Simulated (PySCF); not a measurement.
C4H7N3 at 2 levels of theory: results, times and hardware

C4H7N3 has 14 atoms, and is taken here as neutral and with spin multiplicity 1. An NMR calculation at the PBE0/pcSseg-1 level (154 basis functions) took 13 s in PySCF, on 1 thread of an Arm Neoverse V2. Every run below took under a minute.

Neighbour distances: N–N 1.36 Å, C–N 1.29 to 1.38 Å, C–C 1.42 Å, C–H 1.04 to 1.30 Å. No bond of normal length joins C4H6N3 and H, which come within 1.38 Å. TDDFT calculation with polarisability, computed with PySCF 2.14.0 (with in-house routines). Settings: def2-SVPD (196 functions); density fitting. CAM-B3LYP (5 singlets and 2 triplets) took 23 s on 1 thread of an Arm Neoverse V2. Result: lowest singlet excitation 5.78 eV, HOMO–LUMO gap 8.99 eV.

The geometry is the same as above. NMR calculation with field gradients, computed with PySCF 2.14.0 (with in-house routines). Settings: pcSseg-1 (154 functions); density fitting. PBE0 took 13 s on 1 thread of an Arm Neoverse V2. Result: mean C shielding 89.5 ppm, mean H shielding 25.57 ppm, HOMO–LUMO gap 7.01 eV.

Times are wall-clock times, each measured once on a host shared with other jobs, which makes it rough. The results hold for the settings shown, and need not be converged.
